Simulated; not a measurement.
# What r²SCAN and CCSD(T) cost for C3H3BClNO

C3H3BClNO (SMILES Bc1coc(Cl)n1) has 10 atoms, and is taken here as neutral and with spin multiplicity 1. A run at the CCSD(T)/def2-SVP level (117 basis functions) needed 9.6 s, on 2 threads of an Intel Xeon 6975P-C (Granite Rapids). Every run below took under ten seconds.

Neighbour distances include: C–Cl 1.70 Å, C–O 1.36 to 1.38 Å, C–N 1.29 to 1.41 Å, C–C 1.39 Å. Single points, computed with an electronic-structure code. Each one ran with 2 threads of an Intel Xeon 6975P-C (Granite Rapids).

| Method | Basis | Energy (hartree) | Correlation energy (hartree) | Wall time | Notes |
| --- | --- | --- | --- | --- | --- |
| MP2 | def2-TZVPP (270 functions) | −730.09223 | −1.17794 | 6.6 s | 11 frozen orbitals |
| CCSD(T) | def2-SVP (117 functions) | −729.46037 | −1.01645 | 9.6 s | 11 frozen orbitals |

No ratio is drawn from the two times, since the runs differ in settings.

Another geometry was used too. Neighbour distances include: C–Cl 1.68 Å, C–O 1.35 Å, C–N 1.28 to 1.39 Å, C–C 1.37 Å. Single point, run with an electronic-structure code. Settings: def2-SVP (117 functions); no search from other starts. r²SCAN-D4 took 1.3 s on 2 threads of an Intel Xeon 6975P-C (Granite Rapids). Result: energy −730.58000 hartree, HOMO–LUMO gap 3.97 eV.

The CCSD(T)/def2-SVP run was launched with `dft run input.yaml --threads 2 --pin off --max-ram 5220MiB --events-out events.jsonl --progress --plain --runs-dir runs`.

Times are wall-clock times, each measured once on a shared host, where other jobs can slow it. The times of the program are those of a development build of December 2026. Unless noted, its times include a search for a lower state from other starts. Results belong to these settings; their convergence is not shown here.
